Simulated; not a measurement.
# AlSi2H7 at 6 levels of theory: results, times and hardware

AlSi2H7 has 10 atoms, and is taken here as neutral and with spin multiplicity 1. A run at the CCSD(T)/def2-TZVPP level (224 basis functions) took 42 s, on 2 threads of an Arm Neoverse V2. Every run below took under a minute.

Neighbour distances: Si–Si 2.34 Å, Al–Si 2.42 to 2.88 Å, Si–H 1.48 to 1.54 Å, Al–H 1.59 Å. Single points, computed with an electronic-structure code. Settings: def2-TZVPP (224 functions). Hardware for each run: 2 threads of an Arm Neoverse V2.
- PBE-D4: 2.4 s; energy −825.16888 hartree
- r²SCAN-D4: 4.5 s; energy −825.53073 hartree
- B3LYP-D4: 3.2 s; energy −825.69910 hartree
- PBE0-D4: 3.2 s; energy −825.25558 hartree, HOMO–LUMO gap 5.97 eV
- ωB97M-V: 11 s; energy −825.52550 hartree
- CCSD(T) (15 frozen orbitals): 42 s; energy −824.27252 hartree, correlation energy −0.42468 hartree

At the same numerical settings on the same kind of machine, r²SCAN-D4 took about 1.9 times as long as PBE-D4, ωB97M-V about 4.5 times and CCSD(T) about 18 times.

The CCSD(T) run was launched with `dft run in.yaml --threads 2 --pin off --events-out ev --progress --plain --max-ram 4352MiB`.

Each time is the wall time of a single run on a shared host, where other jobs can slow it. The times of the program are those of a development build of December 2026. Unless noted, its times include a search for a lower state from other starts. Results belong to these settings; their convergence is not shown here.
